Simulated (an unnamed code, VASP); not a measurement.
Cd2SeO: results and run times by method

The system is a crystal of composition Cd2SeO.

Cell: 4 atoms, space group P3m1, edges of 3.933, 3.933 and 6.549 Å, angles of 90°, 90° and 120°, 21.93 Å³ per atom. Single points with forces and stress, run with the unnamed code. Settings: a 6×6×4 k mesh; no spin polarisation.

Method  Basis        Gap (eV)  Pressure (GPa)  Largest force (eV/Å)  Hardware                    Notes
PBE     PAW, 420 eV  none      2.3             0.074                 4 threads, Arm Neoverse N1  also fields on a grid
r²SCAN  PAW, 500 eV  none      0.0             0.004                 2 threads, Arm Neoverse V1
HSE06   PAW, 420 eV  none      0.2             0.089                 2 threads, Arm Neoverse V2  also bands on a path and fields on a grid

No ratio to PBE is drawn for r²SCAN or HSE06, since the runs differ in hardware and settings.

The cell is the same as above. Single points with forces and stress, run with VASP 6.6.1. Settings: no spin polarisation.

Method  Basis                    k mesh  Gap (eV)  Pressure (GPa)  Largest force (eV/Å)  Wall time  Hardware                                 Notes
PBE     PAW (Cd, O, Se), 600 eV  6×6×2   none      2.8             0.140                 50 s       1 MPI rank, Intel Xeon (Emerald Rapids)  also fields on a grid
r²SCAN  PAW (Cd, O, Se), 660 eV  6×6×4   none      0.5             0.067                 2.9 min    1 MPI rank, Intel Xeon
HSE06   PAW (Cd, O, Se), 520 eV  6×6×2   none      0.7             0.072                 64 min     4 MPI ranks, AMD EPYC 7R13 (Zen 3)

No ratio to PBE is drawn for r²SCAN or HSE06, since the runs differ in hardware and settings. The times of r²SCAN and HSE06 include a first step with PBE, which took 52 s and 36 s.

Starting cell: 4 atoms, space group P3m1, edges of 3.980, 3.980 and 6.626 Å, angles of 90°, 90° and 120°, 22.72 Å³ per atom. Relaxation of cell and atoms, computed with VASP 6.6.1. Settings: plane waves to 660 eV with PAW (Cd, O, Se); a 6×6×4 k mesh; no spin polarisation. r²SCAN took 39 min with 1 MPI rank on an AMD EPYC (Zen 3). Result: relaxed volume 22.08 Å³/atom, no gap.

The time of r²SCAN includes a first relaxation with PBE, which took 5.6 min.

The HSE06 (unnamed code) run was launched with:
    dft run input.yaml --threads 2 --pin off --max-ram 2211MiB --backend cpu --events-out ev --progress --plain --runs-dir out

Times are wall-clock times, each measured once on a shared host, where other jobs can slow it. The unnamed code was a development build of December 2026. The 6×6×2 mesh is coarse, and a denser one would cost more. The results hold for the settings shown, and need not be converged.
